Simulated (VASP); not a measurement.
The cost of calculations on Zr2Ag

The system is a crystal of composition Zr2Ag. A run at the r²SCAN level (3 atoms, 12×12×12 k mesh) needed 20 min in VASP, with 1 MPI rank on an AMD EPYC (Zen 5).

Cell: 3 atoms, space group Fm-3m, edges of 4.682 Å, angles of 60°, 24.19 Å³ per atom. Single points with populations, run with VASP 6.6.1. Settings: a 12×12×12 k mesh; spin-polarised.

Method  Basis                    Gap (eV)  Pressure (GPa)  Wall time  Hardware                      Notes
PBE     PAW (Ag, Zr_sv), 500 eV  none      0.0             3.0 min    1 MPI rank, Intel Xeon
r²SCAN  PAW (Ag, Zr_sv), 550 eV  none      −0.8            20 min     1 MPI rank, AMD EPYC (Zen 5)  also fields on a grid

No ratio is drawn from the two times, since the runs differ in hardware and settings. The time of r²SCAN includes a first step with PBE, which took 4.4 min.

Each step of the r²SCAN run was launched with:
    mpirun -np 1 vasp_std > vasp.out

Times are wall-clock times, each measured once on a shared host, where other jobs can slow it. Results belong to these settings; their convergence is not shown here.
